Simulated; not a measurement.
# YHO2 at 2 levels of theory: results, times and hardware

The system is a crystal of composition YHO2. A relaxation of cell and atoms at the r²SCAN level (16 atoms, 2×6×4 k mesh) took 5.2 min, on 1 thread of an Arm Neoverse V2. Every run below took under ten minutes.

Starting cell: 16 atoms, space group Pnma, edges of 11.219, 3.558 and 4.922 Å, angles of 90°, 12.28 Å³ per atom. Relaxations of cell and atoms, run with an electronic-structure code. Settings: no spin polarisation.

| Method | Basis | k mesh | Relaxed volume (Å³/atom) | Gap (eV) | Wall time | Hardware |
| --- | --- | --- | --- | --- | --- | --- |
| PBE | PAW, 420 eV | 2×6×6 | 12.29 | 4.78 | 5.6 min | 1 thread, Arm Neoverse V1 |
| r²SCAN | PAW, 500 eV | 2×6×4 | 12.10 | 5.33 | 5.2 min | 1 thread, Arm Neoverse V2 |

No cost ratio is given, since the runs differ in hardware and settings.

The r²SCAN run was launched with `dft run input.yaml --threads 1 --pin off --max-ram 3072MiB --backend cpu --events-out ev --progress --plain --runs-dir out`.

Each time is the wall time of a single run on a host shared with other jobs, which makes it rough. The times of the program are those of a development build of December 2026. Gaps are read on the k mesh, which can miss the band edges. Results belong to these settings; their convergence is not shown here.
